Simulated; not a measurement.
# Timings for C3H3BrF2O: r²SCAN, CCSD(T) and more

C3H3BrF2O (SMILES O=C(Br)C(F)CF) has 10 atoms, and is taken here as neutral and with spin multiplicity 1. A run at the CCSD(T)/def2-SVP level (131 basis functions) took 29 s, on 4 threads of an Arm Neoverse V2. Every run below took under a minute.

Neighbour distances include: C–Br 1.93 Å, C–F 1.35 to 1.36 Å, C–O 1.18 Å, C–C 1.52 Å. Single points, run with an electronic-structure code. Each run used 4 threads of an Arm Neoverse V2.

| Method | Basis | Energy (hartree) | Correlation energy (hartree) | Wall time | Notes |
| --- | --- | --- | --- | --- | --- |
| MP2 | def2-TZVPP (276 functions) | −2963.13769 | −1.48534 | 6.9 s | 15 frozen orbitals |
| CCSD(T) | def2-SVP (131 functions) | −2962.09958 | −1.23847 | 29 s | 15 frozen orbitals |

No cost ratio is given, since the runs differ in settings.

Another geometry was used too. Neighbour distances include: C–Br 1.95 Å, C–F 1.36 to 1.37 Å, C–O 1.18 Å, C–C 1.51 to 1.54 Å. Single point, computed with an electronic-structure code. Settings: def2-SVP (131 functions); no search from other starts. r²SCAN-D4 took 1.8 s on 4 threads of an Arm Neoverse V2. Result: energy −2964.36747 hartree.

The CCSD(T)/def2-SVP run was launched with `dft run input.yaml --threads 4 --pin off --max-ram 7830MiB --events-out events.jsonl --progress --plain --runs-dir runs`.

Times are wall-clock times, each measured once on a host shared with other jobs, which makes it rough. The times of the program are those of a development build of December 2026. Unless noted, its times include a search for a lower state from other starts. The results hold for the settings shown, and need not be converged.
